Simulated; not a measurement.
# Timings for Sr4Se4: PBE, PBE-QIDH and more

Sr4Se4 has 8 atoms, and is taken here as neutral and with spin multiplicity 3, which need not be its ground state. A run at the PBE-QIDH/def2-TZVP level (324 basis functions) finished in 3.2 min, on 4 threads of an Arm Neoverse V1, building on an earlier run. Every run below took under five minutes.

Neighbour distances: Sr–Sr 3.83 to 4.11 Å, Sr–Se 2.94 to 3.02 Å. Single points, computed with an electronic-structure code. Settings: unrestricted; no search from other starts. Hardware for each run: 4 threads of an Arm Neoverse V1.

| Method | Basis | Energy (hartree) | Wall time | Notes |
| --- | --- | --- | --- | --- |
| PBE-D4 | def2-TZVP (324 functions) | −9728.13890 | 35 s | core potential; started from an earlier run |
| r²SCAN-D4 | def2-TZVP (324 functions) | −9729.59539 | 87 s | core potential; started from an earlier run |
| HF | STO-3G (160 functions) | −21891.22334 | 35 s |  |
| PBE0-D4 | def2-TZVP (324 functions) | −9728.42240 | 66 s | core potential; started from an earlier run |
| PBE-QIDH | def2-TZVP (324 functions) | −9726.92406 | 3.2 min | 36 frozen orbitals; core potential; started from an earlier run |

No ratio to PBE-D4/def2-TZVP is drawn for r²SCAN-D4/def2-TZVP, PBE0-D4/def2-TZVP or PBE-QIDH/def2-TZVP, because of a start from an earlier run.

The PBE-QIDH/def2-TZVP run was launched with `dft run in.yaml --threads 4 --pin off --events-out ev --progress --plain --max-ram 6963MiB`.

Each time is the wall time of a single run on a host shared with other jobs, which makes it rough. The program was a development build of December 2026, and later builds may differ in speed. Results belong to these settings; their convergence is not shown here.
